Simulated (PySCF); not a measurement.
# C6H11FO: results and run times by method

C6H11FO (SMILES COC(C)=C(C)CF) has 19 atoms, and is taken here as neutral and with spin multiplicity 1. An NMR calculation at the HSE06/pcSseg-1 level (191 basis functions) took 34 s in PySCF, on 1 thread of an Intel Xeon Platinum 8581C (Emerald Rapids). Every run below took under a minute.

Neighbour distances: C–F 1.39 Å, C–O 1.37 to 1.41 Å, C–C 1.34 to 1.50 Å, C–H 1.08 to 1.10 Å. NMR calculations, computed with PySCF 2.14.0 (with in-house routines). Settings: pcSseg-1 (191 functions); density fitting. Each run used 1 thread of an Intel Xeon Platinum 8581C (Emerald Rapids).
- HSE06 (continuum solvent, dimethylsulfoxide): 34 s; mean C shielding 111.2 ppm, mean H shielding 28.53 ppm, HOMO–LUMO gap 5.96 eV
- PBE0 (also field gradients): 26 s; mean C shielding 112.1 ppm, mean H shielding 28.65 ppm, HOMO–LUMO gap 6.71 eV

No cost ratio is given, since the runs differ in settings.

Times are wall-clock times, each measured once on a host shared with other jobs, which makes it rough. The results hold for the settings shown, and need not be converged.
